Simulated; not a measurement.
# The cost of calculations on MgAl2S4

The system is a crystal of composition MgAl2S4. A relaxation of cell and atoms at the r²SCAN+rVV10 level (7 atoms, 8×8×4 k mesh) took 43 s, on 4 threads of an AMD EPYC 9R14 (Zen 4).

Starting cell: 7 atoms, space group C2/m, edges of 6.784, 6.784 and 5.973 Å, angles of 114.2°, 114.2° and 30°, 17.77 Å³ per atom. Relaxation of cell and atoms, computed with an electronic-structure code. Settings: plane waves to 500 eV with PAW; an 8×8×4 k mesh; no spin polarisation. r²SCAN+rVV10 took 43 s on 4 threads of an AMD EPYC 9R14 (Zen 4). Result: relaxed volume 17.81 Å³/atom, gap 3.15 eV.

Starting cell: 7 atoms, space group P1, edges of 6.816, 6.838 and 5.950 Å, angles of 114.1°, 114.4° and 29.7°, 17.75 Å³ per atom. Relaxation of cell and atoms, run with an electronic-structure code. Settings: plane waves to 420 eV with PAW; a 6×6×4 k mesh; no spin polarisation. PBEsol took 18 s on 4 threads of an AMD EPYC 9R14 (Zen 4). Result: relaxed volume 17.77 Å³/atom, gap 2.57 eV.

The r²SCAN+rVV10 run was launched with `dft run input.yaml --threads 4 --pin off --max-ram 4608MiB --backend cpu --events-out ev --progress --plain --runs-dir out`.

Each time is the wall time of a single run on a host shared with other jobs, which makes it rough. The program was a development build of December 2026, and later builds may differ in speed. Gaps are read on the k mesh, which can miss the band edges. Results belong to these settings; their convergence is not shown here.
